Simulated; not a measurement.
# The cost of calculations on Ag3CuIn4Te8

The system is a crystal of composition Ag3CuIn4Te8. A run at the HSE06 level (16 atoms, 2×2×2 k mesh) finished in 94 s, on one NVIDIA H100 GPU and 2 threads of an AMD EPYC 7R13 (Zen 3). Every run below took under five minutes.

Cell: 16 atoms, space group P-4, edges of 6.430, 6.430 and 12.811 Å, angles of 90°, 33.11 Å³ per atom. Single points with forces, stress and bands on a path, computed with an electronic-structure code. Settings: no spin polarisation. Hardware for each run: one NVIDIA H100 GPU and 2 threads of an AMD EPYC 7R13 (Zen 3).
- PBE (plane waves to 420 eV with PAW; 4×4×2 mesh; also fields on a grid): 9.5 s; gap 0.10 eV, pressure 1.2 GPa, largest force 0.138 eV/Å
- r²SCAN (plane waves to 500 eV with PAW; 4×4×2 mesh): 8.5 s; gap 0.48 eV, pressure 0.0 GPa, largest force 0.004 eV/Å
- HSE06 (plane waves to 420 eV with PAW; 2×2×2 mesh): 94 s; gap 0.94 eV, pressure 0.2 GPa, largest force 0.242 eV/Å

No ratio to PBE is drawn for r²SCAN or HSE06, since the runs differ in settings.

Starting cell: 16 atoms, space group P-4, edges of 6.489, 6.489 and 12.956 Å, angles of 90°, 34.09 Å³ per atom. Relaxation of cell and atoms, run with an electronic-structure code. Further output: fields on a grid. Settings: plane waves to 500 eV with PAW; a 4×4×2 k mesh; no spin polarisation. r²SCAN took 16 s on one NVIDIA H100 GPU and 2 threads of an AMD EPYC 7R13 (Zen 3). Result: relaxed volume 33.11 Å³/atom, gap 0.48 eV.

Each time is the wall time of a single run on a shared host, where other jobs can slow it. Other jobs may have used the GPU too. The program was a development build of December 2026, and later builds may differ in speed. Gaps are read on the k mesh, which can miss the band edges. The results hold for the settings shown, and need not be converged.
